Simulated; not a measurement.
# What PBE and CCSD(T) cost for BH2O

BH2O has 4 atoms, and is taken here with a charge of −1 and with spin multiplicity 1. A run at the CCSD(T)/def2-TZVPP level (90 basis functions) took 1.2 s, on 1 thread of an Arm Neoverse V2. Every run below took under ten seconds.

Neighbour distances: B–O 1.28 Å, B–H 1.29 Å. Single points, computed with an electronic-structure code. Settings: def2-TZVPP (90 functions). Each one ran with 1 thread of an Arm Neoverse V2.

| Method | Energy (hartree) | Correlation energy (hartree) | Wall time | Notes |
| --- | --- | --- | --- | --- |
| PBE | −101.23819 | – | 0.52 s |  |
| SVWN5 | −100.52770 | – | 0.36 s |  |
| r²SCAN | −101.30494 | – | 1.2 s |  |
| HF | −100.77052 | – | 0.20 s |  |
| B3LYP | −101.37519 | – | 0.64 s |  |
| PBE0-D4 | −101.24088 | – | 0.58 s |  |
| ωB97M-V | −101.32260 | – | 2.4 s |  |
| B2PLYP | −101.28839 | – | 1.0 s | 2 frozen orbitals |
| MP2 | −101.13642 | −0.36590 | 0.34 s | 2 frozen orbitals |
| RPA@PBE | −101.33667 | −0.58877 | 1.1 s | 2 frozen orbitals |
| CCSD(T) | −101.16166 | −0.39113 | 1.2 s | 2 frozen orbitals |

On like hardware and at like settings, ωB97M-V took about 2.0 times as long as r²SCAN, B2PLYP about 0.87 times and RPA@PBE about 0.88 times. A ratio under one can come from fewer iterations or a quieter host. No ratio to r²SCAN is drawn for the other higher levels, because of different settings or a very short run. MP2 gives 94 % of the correlation energy of CCSD(T).

The CCSD(T) run was launched with `dft run job.yaml --threads 1 --pin off --max-ram 3480MiB --events-out events.jsonl --progress --plain --runs-dir runs`.

Each time is the wall time of a single run on a shared host, where other jobs can slow it. The times of the program are those of a development build of December 2026. Unless noted, its times include a search for a lower state from other starts. Results belong to these settings; their convergence is not shown here.
